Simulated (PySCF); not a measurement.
C15H15N3Se: results and run times by method

C15H15N3Se (SMILES Cn1c(-c2ccccc2)c(-c2ccc[nH]2)n(C)c1=[Se]) has 34 atoms, and is taken here as neutral and with spin multiplicity 1. An NMR calculation at the B3LYP/pcSseg-1 level (422 basis functions) took 6.0 min in PySCF, on 1 thread of an Intel Xeon at 2.3 GHz. Every run below took under ten minutes.

Neighbour distances include: C–Se 1.81 Å, C–N 1.35 to 1.44 Å, C–C 1.37 to 1.46 Å, N–H 1.01 Å. NMR calculations, computed with PySCF 2.14.0 (with in-house routines). Settings: pcSseg-1 (422 functions); density fitting. Hardware for each run: 1 thread of an Intel Xeon at 2.3 GHz.

Method  Mean C shielding (ppm)  Mean H shielding (ppm)  HOMO–LUMO gap (eV)  Wall time  Notes
PBE     64.8                    25.80                   2.22                7.1 min
B3LYP   60.8                    25.99                   3.53                6.0 min
PBE0    66.7                    25.79                   3.88                7.1 min    also fields on a grid

On like hardware and at like settings, B3LYP took about 0.85 times as long as PBE. A ratio under one can come from fewer iterations or a quieter host. No ratio to PBE is drawn for PBE0, since the runs differ in settings.

Times are wall-clock times, each measured once on a host shared with other jobs, which makes it rough. Results belong to these settings; their convergence is not shown here.
